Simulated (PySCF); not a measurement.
# Timings for C4H8NO2: r²SCAN, ωB97X and more

C4H8NO2 (SMILES CC(=O)CC(N)[O-]) has 15 atoms, and is taken here with a charge of −1 and with spin multiplicity 1. A run at the ωB97X-D3(BJ)/ma-def2-SVP level (166 basis functions) took 6.3 s in PySCF, on 1 thread of an AMD EPYC 9R14 (Zen 4). Every run below took under a minute.

Neighbour distances include: C–O 1.22 to 1.30 Å, C–N 1.51 Å, C–C 1.49 to 1.61 Å, N–H 1.02 Å. Single points, computed with PySCF 2.14.0 (with in-house routines). Settings: density fitting. Hardware for each run: 1 thread of an AMD EPYC 9R14 (Zen 4).
- r²SCAN-D3(BJ) (pcseg-1, 138 functions; continuum solvent, water): 9.0 s; energy −362.27911 hartree, HOMO–LUMO gap 3.10 eV
- LC-ωPBE (6-31+G*, 142 functions): 13 s; energy −362.23568 hartree, HOMO–LUMO gap 8.11 eV
- ωB97X-D3(BJ) (ma-def2-SVP, 166 functions; continuum solvent, dichloromethane): 6.3 s; energy −362.42615 hartree, HOMO–LUMO gap 9.63 eV

No ratio to r²SCAN-D3(BJ)/pcseg-1 is drawn for LC-ωPBE/6-31+G* or ωB97X-D3(BJ)/ma-def2-SVP, since the runs differ in settings.

Each time is the wall time of a single run on a host shared with other jobs, which makes it rough. The results hold for the settings shown, and need not be converged.
